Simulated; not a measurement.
# How long does CCSD(T) take for C5H9B?

C5H9B (SMILES CBCC#CC) has 15 atoms, and is taken here as neutral and with spin multiplicity 1. A run at the CCSD(T)/def2-TZVPP level (312 basis functions) finished in 9.3 min, on 4 threads of an Intel Xeon Platinum 8488C (Sapphire Rapids). Every run below took under ten minutes.

Neighbour distances: C–C 1.21 to 1.45 Å, B–C 1.56 to 1.58 Å, C–H 1.09 to 1.10 Å, B–H 1.20 Å. Single points, run with an electronic-structure code. Hardware for each run: 4 threads of an Intel Xeon Platinum 8488C (Sapphire Rapids).

| Method | Basis | Energy (hartree) | Correlation energy (hartree) | HOMO–LUMO gap (eV) | Dipole (D) | Wall time | Notes |
| --- | --- | --- | --- | --- | --- | --- | --- |
| PBE-D4 | def2-TZVPP (312 functions) | −220.50592 | – | 4.69 | 1.11 | 2.4 s | also forces |
| r²SCAN-D4 | def2-TZVPP (312 functions) | −220.67528 | – | 5.22 | 1.04 | 3.8 s | also forces |
| B3LYP-D4 | def2-TZVPP (312 functions) | −220.84819 | – | 6.39 | 0.98 | 4.4 s | also forces |
| PBE0-D4 | def2-TZVPP (312 functions) | −220.54055 | – | 6.79 | – | 2.7 s |  |
| ωB97X-V | def2-TZVPP (312 functions) | −220.75053 | – | 11.23 | – | 6.5 s |  |
| B2PLYP | def2-TZVPP (312 functions) | −220.60382 | – | – | – | 6.0 s | 6 frozen orbitals |
| MP2 | def2-QZVPP (612 functions) | −220.27947 | −0.98541 | – | – | 31 s | 6 frozen orbitals |
| CCSD(T) | def2-TZVPP (312 functions) | −220.30491 | −1.02067 | – | – | 9.3 min | 6 frozen orbitals |

At the same numerical settings on the same kind of machine, r²SCAN-D4/def2-TZVPP took about 1.6 times as long as PBE-D4/def2-TZVPP, and B3LYP-D4/def2-TZVPP about 1.8 times. No ratio to PBE-D4/def2-TZVPP is drawn for the other higher levels, since the runs differ in settings.

The CCSD(T)/def2-TZVPP run was launched with `dft run in.yaml --threads 4 --pin off --events-out ev --progress --plain --max-ram 10444MiB`.

Each time is the wall time of a single run on a host shared with other jobs, which makes it rough. The times of the program are those of a development build of December 2026. Unless noted, its times include a search for a lower state from other starts. The results hold for the settings shown, and need not be converged.
